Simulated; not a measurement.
# What PBE and CCSD(T) cost for CH3FOSi

CH3FOSi (SMILES F[SiH3].[C-]#[O+]) has 7 atoms, and is taken here as neutral and with spin multiplicity 1. A run at the CCSD(T)/def2-TZVPPD level (216 basis functions) took 54 s, on 4 threads of an Arm Neoverse V1. Every run below took under a minute.

Neighbour distances: Si–F 1.60 Å, C–O 1.12 Å, Si–H 1.48 Å. No bond of normal length joins CO and SiH3F, which come within 3.13 Å. Single points, computed with an electronic-structure code. Hardware for each run: 4 threads of an Arm Neoverse V1.

| Method | Basis | Energy (hartree) | Correlation energy (hartree) | Wall time | Notes |
| --- | --- | --- | --- | --- | --- |
| BLYP-D4 | def2-TZVPPD (216 functions) | −504.58478 | – | 1.7 s |  |
| PBE-D4 | def2-TZVPPD (216 functions) | −504.22585 | – | 1.4 s |  |
| B97M-V | def2-TZVPPD (216 functions) | −504.47327 | – | 5.5 s |  |
| r²SCAN-D4 | def2-TZVPPD (216 functions) | −504.47342 | – | 2.8 s |  |
| HF | STO-3G (27 functions) | −496.61066 | – | 0.10 s |  |
| B3LYP-D4 | def2-TZVPPD (216 functions) | −504.63960 | – | 2.2 s |  |
| HSE06-D4 | def2-TZVPPD (216 functions) | −504.23829 | – | 2.2 s |  |
| ωB97M-V | def2-TZVPPD (216 functions) | −504.52865 | – | 6.5 s |  |
| B2PLYP | def2-TZVPPD (216 functions) | −504.36092 | – | 3.6 s | 8 frozen orbitals |
| MP2 | def2-QZVPPD (370 functions) | −503.83600 | −0.79878 | 9.0 s | 8 frozen orbitals |
| CCSD(T) | def2-TZVPPD (216 functions) | −503.81248 | −0.79395 | 54 s | 8 frozen orbitals |

On like hardware and at like settings, ωB97M-V/def2-TZVPPD took about 4.8 times as long as PBE-D4/def2-TZVPPD, B2PLYP/def2-TZVPPD about 2.7 times and CCSD(T)/def2-TZVPPD about 40 times. No ratio to PBE-D4/def2-TZVPPD is drawn for MP2/def2-QZVPPD, since the runs differ in settings.

The CCSD(T)/def2-TZVPPD run was launched with `dft run in.yaml --threads 4 --pin off --events-out ev --progress --plain --max-ram 9574MiB`.

Each time is the wall time of a single run on a shared host, where other jobs can slow it. The times of the program are those of a development build of December 2026. Unless noted, its times include a search for a lower state from other starts. The results hold for the settings shown, and need not be converged.
